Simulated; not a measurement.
# Timings for CaSnF6: PBEsol and r²SCAN

The system is a crystal of composition CaSnF6. A relaxation of cell and atoms at the r²SCAN+rVV10 level (8 atoms, 6×6×6 k mesh) took 36 s, on 4 threads of an Intel Xeon Platinum 8259CL (Cascade Lake). Every run below took under a minute.

Starting cell: 8 atoms, space group R-3m, edges of 4.726 Å, angles of 96.6°, 12.91 Å³ per atom. Relaxation of cell and atoms, computed with an electronic-structure code. Settings: plane waves to 500 eV with PAW; a 6×6×6 k mesh; no spin polarisation. r²SCAN+rVV10 took 36 s on 4 threads of an Intel Xeon Platinum 8259CL (Cascade Lake). Result: relaxed volume 12.63 Å³/atom, gap 5.54 eV.

Starting cell: 8 atoms, space group R-3m, edges of 5.275 Å, angles of 97.9°, 17.77 Å³ per atom. Relaxation of cell and atoms, computed with an electronic-structure code. Settings: plane waves to 420 eV with PAW; a 4×4×4 k mesh; no spin polarisation. PBEsol took 18 s on 4 threads of an Intel Xeon Platinum 8259CL (Cascade Lake). Result: relaxed volume 12.91 Å³/atom, gap 4.47 eV.

The r²SCAN+rVV10 run was launched with `dft run input.yaml --threads 4 --pin off --max-ram 4608MiB --backend cpu --events-out ev --progress --plain --runs-dir out`.

Each time is the wall time of a single run on a host shared with other jobs, which makes it rough. The times of the program are those of a development build of December 2026. Gaps are read on the k mesh, which can miss the band edges. The results hold for the settings shown, and need not be converged.
